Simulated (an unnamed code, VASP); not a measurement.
# Mg2SiSe4 at 2 levels of theory: results, times and hardware

The system is a crystal of composition Mg2SiSe4. A relaxation of cell and atoms at the r²SCAN+rVV10 level (7 atoms, 6×6×4 k mesh) took 2.3 min in the unnamed code, on 4 threads of an Intel Xeon 6975P-C (Granite Rapids).

Starting cell: 7 atoms, space group Cm, edges of 7.792, 7.792 and 7.544 Å, angles of 123.2°, 123.2° and 27.9°, 25.26 Å³ per atom. Relaxation of cell and atoms, computed with the unnamed code. Settings: plane waves to 500 eV with PAW; a 6×6×4 k mesh; no spin polarisation. r²SCAN+rVV10 took 2.3 min on 4 threads of an Intel Xeon 6975P-C (Granite Rapids). Result: relaxed volume 25.32 Å³/atom, gap 0.63 eV.

The cell is the same as at the start above. Single point with forces and stress, run with VASP 6.6.1. Settings: plane waves to 600 eV with PAW (Mg, Se, Si); a 6×6×4 k mesh; no spin polarisation; PBEsol. Result: gap 0.27 eV, pressure 0.1 GPa, largest force 0.041 eV/Å.

The r²SCAN+rVV10 run was launched with `dft run input.yaml --threads 4 --pin off --max-ram 4608MiB --backend cpu --events-out ev --progress --plain --runs-dir out`.

Times are wall-clock times, each measured once on a host shared with other jobs, which makes it rough. The unnamed code was a development build of December 2026, and later builds may differ in speed. Gaps are read on the k mesh, which can miss the band edges. The results hold for the settings shown, and need not be converged.
